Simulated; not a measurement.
# Timings for CH4AlS: PBE, CCSD(T) and more

CH4AlS (SMILES [AlH2][CH]S) has 7 atoms, and is taken here as neutral and with spin multiplicity 2. A run at the CCSD(T)/def2-TZVPP level (171 basis functions) needed 68 s, on 2 threads of an Arm Neoverse V2. Every run below took under five minutes.

Neighbour distances include: C–S 1.70 Å, Al–C 1.92 Å, S–H 1.35 Å, Al–H 1.59 Å. Single points, run with an electronic-structure code. Settings: def2-TZVPP (171 functions); unrestricted. Each one ran with 2 threads of an Arm Neoverse V2.

| Method | Energy (hartree) | Correlation energy (hartree) | Wall time | Notes |
| --- | --- | --- | --- | --- |
| PBE-D4 | −680.74352 | – | 2.5 s |  |
| r²SCAN-D4 | −681.02899 | – | 6.0 s |  |
| B3LYP-D4 | −681.16186 | – | 3.5 s |  |
| PBE0-D4 | −680.80483 | – | 3.5 s |  |
| ωB97M-V | −681.03769 | – | 12 s |  |
| CCSD(T) | −680.10306 | −0.46963 | 68 s | 11 frozen orbitals |

No ratio to PBE-D4 is drawn for the higher levels, because of different settings or searches for a lower state.

The CCSD(T) run was launched with `dft run in.yaml --threads 2 --pin off --events-out ev --progress --plain --max-ram 4352MiB`.

Each time is the wall time of a single run on a host shared with other jobs, which makes it rough. The times of the program are those of a development build of December 2026. Unless noted, its times include a search for a lower state from other starts. Results belong to these settings; their convergence is not shown here.
